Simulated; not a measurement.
# Timings for Ga15N16: PBE, HSE06 and more

The system is a supercell of composition Ga15N16 with a charge of −2 per cell. A run at the HSE06 level (31 atoms, 1×1×1 shifted k mesh) took 61 s, on one NVIDIA H100 GPU and 2 threads of an AMD EPYC 7R13 (Zen 3), building on an earlier run.

Cell: 31 atoms, edges of 6.437, 6.437 and 10.487 Å, angles of 90°, 90° and 120°, 12.14 Å³ per atom. Single points with forces, run with an electronic-structure code. Settings: a 1×1×1 shifted k mesh; spin-polarised; total moment held. Each one ran with one NVIDIA H100 GPU and 2 threads of an AMD EPYC 7R13 (Zen 3).
- LDA (plane waves to 420 eV with PAW (an earlier set)): 3.5 s; gap 0.33 eV, largest force 0.428 eV/Å, net moment 1.00 μB
- PBE (plane waves to 550 eV with PAW (an earlier set)): 4.6 s; gap 0.43 eV, largest force 0.023 eV/Å, net moment 1.00 μB
- r²SCAN (plane waves to 500 eV with PAW (an earlier set)): 6.5 s; gap 0.74 eV, largest force 0.314 eV/Å, net moment 1.00 μB
- HSE06 (plane waves to 420 eV with PAW (an earlier set); started from an earlier run; also populations, field gradients and analysis of states): 61 s; gap 1.64 eV, largest force 0.386 eV/Å, net moment 1.00 μB

No ratio to PBE is drawn for r²SCAN or HSE06, since the runs differ in settings. From LDA to HSE06 the gap goes from 0.33 to 1.64 eV. At one k point in this cell, the results of HSE06 may be off.

Each time is the wall time of a single run on a host shared with other jobs, which makes it rough. Other jobs may have used the GPU too. The times of the program are those of a development build of December 2026. With spin, its times can include a search for a lower state. Gaps lie between the cell's highest filled and lowest empty level on the k mesh. The 1×1×1 mesh is coarse, and a denser one would cost more. Results belong to these settings; their convergence is not shown here.
